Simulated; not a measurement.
# Timings for SiPF3: PBE, MP2 and more

SiPF3 (SMILES F[Si](F)(F)[P]) has 5 atoms, and is taken here as neutral and with spin multiplicity 3, which need not be its ground state. A geometry optimisation at the MP2/aug-cc-pV(T+d)Z level (248 basis functions) took 4.0 min, on 4 threads of an Arm Neoverse N1. Every run below took under ten minutes.

Neighbour distances at the start: Si–P 2.25 Å, Si–F 1.56 to 1.58 Å. Geometry optimisations, computed with an electronic-structure code. Settings: aug-cc-pV(T+d)Z (248 functions); unrestricted. Each one ran with 4 threads of an Arm Neoverse N1.

| Method | Energy (hartree) | Correlation energy (hartree) | Dipole (D) | Wall time | Notes |
| --- | --- | --- | --- | --- | --- |
| LDA | −926.37604 | – | 1.55 | 26 s |  |
| PBE | −930.09358 | – | 1.60 | 35 s |  |
| r²SCAN | −930.51797 | – | 1.42 | 93 s |  |
| HF | −928.34669 | – | 1.39 | 66 s |  |
| B3LYP | −930.71868 | – | 1.65 | 87 s |  |
| PBE0 | −930.14957 | – | 1.54 | 84 s |  |
| ωB97X-V | −930.47602 | – | 1.52 | 2.7 min |  |
| B2PLYP | −930.30389 | – | – | 6.0 min | 13 frozen orbitals |
| MP2 | −929.32250 | −0.97769 | – | 4.0 min | 13 frozen orbitals |

No ratio to PBE is drawn for the higher levels, because of possibly different numbers of steps.

The MP2 run was launched with `dft run input.yaml --threads 4 --pin off --max-ram 8192MiB --backend cpu --events-out ev --progress --plain --runs-dir out`.

Each time is the wall time of a single run on a host shared with other jobs, which makes it rough. The times of the program are those of a development build of December 2026. Unless noted, its times include a search for a lower state from other starts. Results belong to these settings; their convergence is not shown here.
